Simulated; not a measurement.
# Ti3Si3 at 8 levels of theory: results, times and hardware

Ti3Si3 has 6 atoms, and is taken here as neutral and with spin multiplicity 5, which need not be its ground state. A run at the CCSD(T)/def2-SVP level (147 basis functions) needed 3.2 min, on 4 threads of an AMD EPYC 7B13 (Zen 3), building on an earlier run. Every run below took under five minutes.

Neighbour distances: Ti–Ti 2.55 to 3.45 Å, Ti–Si 2.43 to 2.52 Å, Si–Si 2.63 to 2.64 Å. Single points, run with an electronic-structure code. Settings: unrestricted; no search from other starts. Hardware for each run: 4 threads of an AMD EPYC 7B13 (Zen 3).

| Method | Basis | Energy (hartree) | Correlation energy (hartree) | Wall time | Notes |
| --- | --- | --- | --- | --- | --- |
| PBE-D4 | def2-TZVP (246 functions) | −3415.77895 | – | 9.5 s | started from an earlier run |
| revPBE-D4 | def2-TZVP (246 functions) | −3416.41004 | – | 9.5 s | started from an earlier run |
| r²SCAN-D4 | def2-TZVP (246 functions) | −3416.65687 | – | 29 s | started from an earlier run |
| HF | STO-3G (81 functions) | −3375.85785 | – | 4.1 s |  |
| HSE06-D4 | def2-TZVP (246 functions) | −3415.78497 | – | 58 s | started from an earlier run |
| PBE0-D4 | def2-TZVP (246 functions) | −3415.82609 | – | 2.6 min | started from an earlier run |
| MP2 | def2-TZVP (246 functions) | −3413.13670 | −1.24566 | 50 s | 30 frozen orbitals; started from an earlier run |
| CCSD(T) | def2-SVP (147 functions) | −3412.42339 | −1.15640 | 3.2 min | 30 frozen orbitals; started from an earlier run |

No ratio to PBE-D4/def2-TZVP is drawn for the higher levels, because of different settings or a start from an earlier run. ⟨S²⟩ of the unrestricted determinant reaches 8.01, against 6.00 for a pure spin state. The T1 diagnostic reaches 0.095, so coupled cluster is less dependable here than usual.

The CCSD(T)/def2-SVP run was launched with `dft run in.yaml --threads 4 --pin off --events-out ev --progress --plain --max-ram 4787MiB`.

Each time is the wall time of a single run on a host shared with other jobs, which makes it rough. The times of the program are those of a development build of December 2026. The results hold for the settings shown, and need not be converged.
